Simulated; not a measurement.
# What PBE and CCSD(T) cost for GaSi2H7O

GaSi2H7O (SMILES O[SiH2][GaH][SiH3]) has 11 atoms, and is taken here as neutral and with spin multiplicity 1. A run at the CCSD(T)/def2-TZVPP level (261 basis functions) took 5.4 min, on 4 threads of an Arm Neoverse N1.

Neighbour distances include: Ga–Si 2.42 Å, Si–O 1.66 Å, Ga–H 1.58 Å, Si–H 1.49 to 1.50 Å. Single points, run with an electronic-structure code. Each run used 4 threads of an Arm Neoverse N1.

| Method | Basis | Energy (hartree) | Correlation energy (hartree) | HOMO–LUMO gap (eV) | Dipole (D) | Wall time | Notes |
| --- | --- | --- | --- | --- | --- | --- | --- |
| PBE-D4 | def2-TZVPP (261 functions) | −2582.67406 | – | 2.80 | 0.92 | 4.7 s | also forces |
| r²SCAN-D4 | def2-TZVPP (261 functions) | −2583.24911 | – | 3.19 | 0.98 | 9.0 s | also forces |
| PBE0-D4 | def2-TZVPP (261 functions) | −2582.77529 | – | 4.60 | – | 7.0 s |  |
| ωB97M-V | def2-TZVPP (261 functions) | −2583.16038 | – | 8.28 | 1.01 | 26 s | also forces |
| ωB97X-V | def2-TZVPP (261 functions) | −2583.05627 | – | 8.69 | – | 17 s |  |
| B2PLYP | def2-TZVPP (261 functions) | −2582.68778 | – | – | – | 12 s | 20 frozen orbitals |
| MP2 | def2-QZVPP (496 functions) | −2581.20937 | −1.00925 | – | – | 43 s | 20 frozen orbitals |
| CCSD(T) | def2-TZVPP (261 functions) | −2580.93605 | −0.79819 | – | – | 5.4 min | 20 frozen orbitals |

At the same numerical settings on the same kind of machine, r²SCAN-D4/def2-TZVPP took about 1.9 times as long as PBE-D4/def2-TZVPP, and ωB97M-V/def2-TZVPP about 5.5 times. No ratio to PBE-D4/def2-TZVPP is drawn for the other higher levels, since the runs differ in settings.

The CCSD(T)/def2-TZVPP run was launched with `dft run in.yaml --threads 4 --pin off --events-out ev --progress --plain --max-ram 10444MiB`.

Times are wall-clock times, each measured once on a host shared with other jobs, which makes it rough. The times of the program are those of a development build of December 2026. Unless noted, its times include a search for a lower state from other starts. The results hold for the settings shown, and need not be converged.
